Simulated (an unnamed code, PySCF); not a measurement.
# C2H5O2: results and run times by method

C2H5O2 (SMILES O[CH]CO) has 9 atoms, and is taken here as neutral and with spin multiplicity 2. A run at the CCSD(T)/def2-SVP level (81 basis functions) took 11 s in the unnamed code, on 2 threads of an Arm Neoverse V1.

Neighbour distances: C–O 1.35 to 1.42 Å, C–C 1.49 Å, O–H 0.97 Å, C–H 1.09 to 1.11 Å. Single points, computed with the unnamed code. Settings: unrestricted. Each one ran with 2 threads of an Arm Neoverse V1.

| Method | Basis | Energy (hartree) | Correlation energy (hartree) | Wall time | Notes |
| --- | --- | --- | --- | --- | --- |
| MP2 | def2-TZVPP (194 functions) | −229.20880 | −0.79798 | 3.9 s | 4 frozen orbitals |
| CCSD(T) | def2-SVP (81 functions) | −228.81998 | −0.68406 | 11 s | 4 frozen orbitals |

No ratio is drawn from the two times, since the runs differ in settings.

Another geometry was used too. Neighbour distances: C–O 1.45 to 1.46 Å, C–C 1.48 Å, O–H 0.95 to 0.97 Å, C–H 1.11 to 1.12 Å. Single point, run with PySCF 2.14.0 (with in-house routines). Settings: ma-def2-TZVP (170 functions); unrestricted; density fitting; PBE0-D3(BJ). Result: energy −229.41360 hartree, dipole 1.85 D.

Another geometry was used too. Neighbour distances: C–O 1.37 to 1.42 Å, C–C 1.49 Å, O–H 0.96 to 0.97 Å, C–H 1.07 to 1.10 Å. Single point, computed with the unnamed code. Settings: def2-SVP (81 functions); unrestricted; no search from other starts. r²SCAN-D4 took 1.9 s on 2 threads of an Arm Neoverse V1. Result: energy −229.30014 hartree.

The CCSD(T)/def2-SVP run was launched with `dft run input.yaml --threads 2 --pin off --max-ram 4350MiB --events-out events.jsonl --progress --plain --runs-dir runs`.

Times are wall-clock times, each measured once on a shared host, where other jobs can slow it. The unnamed code was a development build of December 2026, and later builds may differ in speed. Unless noted, its times include a search for a lower state from other starts. The results hold for the settings shown, and need not be converged.
